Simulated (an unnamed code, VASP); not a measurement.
# What r²SCAN cost for HfIr2

The system is a crystal of composition HfIr2. A run at the r²SCAN level (6 atoms, 4×4×4 k mesh) finished in 12 s in the unnamed code, on 1 thread of an Arm Neoverse V1.

Starting cell: 6 atoms, space group Fd-3m, edges of 5.054 Å, angles of 60°, 15.22 Å³ per atom. Relaxation of cell and atoms, run with VASP 6.6.1. Further output: populations. Settings: plane waves to 500 eV with PAW (Hf_pv, Ir); a 6×6×6 k mesh; noncollinear spin; PBEsol+SOC. Result: relaxed volume 16.39 Å³/atom.

Another cell: 6 atoms, space group Fd-3m, edges of 5.115 Å, angles of 60°, 15.78 Å³ per atom. Single point with forces, stress and fields on a grid, run with the unnamed code. Settings: plane waves to 500 eV with PAW; a 4×4×4 k mesh; no spin polarisation. r²SCAN took 12 s on 1 thread of an Arm Neoverse V1. Result: no gap, pressure 15.5 GPa.

The r²SCAN run was launched with `dft run input.yaml --threads 1 --pin off --max-ram 2560MiB --backend cpu --events-out ev --progress --plain --runs-dir out`.

Times are wall-clock times, each measured once on a shared host, where other jobs can slow it. The unnamed code was a development build of December 2026, and later builds may differ in speed. Results belong to these settings; their convergence is not shown here.
